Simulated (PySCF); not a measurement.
# C6H5N at 2 levels of theory: results, times and hardware

C6H5N (SMILES CC=CC#CC#N) has 12 atoms, and is taken here as neutral and with spin multiplicity 1. An NMR calculation at the PBE0/pcSseg-1 level (144 basis functions) needed 30 s in PySCF, on 1 thread of an Intel Xeon at 2.5 GHz. Every run below took under a minute.

Neighbour distances: C–N 1.15 Å, C–C 1.21 to 1.49 Å, C–H 1.08 to 1.09 Å. NMR calculations with field gradients, computed with PySCF 2.14.0 (with in-house routines). Settings: density fitting. Each run used 1 thread of an Intel Xeon at 2.5 GHz.

| Method | Basis | Mean C shielding (ppm) | Mean H shielding (ppm) | HOMO–LUMO gap (eV) | Wall time |
| --- | --- | --- | --- | --- | --- |
| LC-ωPBE | MINI (40 functions) | 151.9 | 26.59 | 10.40 | 14 s |
| PBE0 | pcSseg-1 (144 functions) | 91.8 | 27.87 | 5.47 | 30 s |

No ratio is drawn from the two times, since the runs differ in settings.

Times are wall-clock times, each measured once on a host shared with other jobs, which makes it rough. Results belong to these settings; their convergence is not shown here.
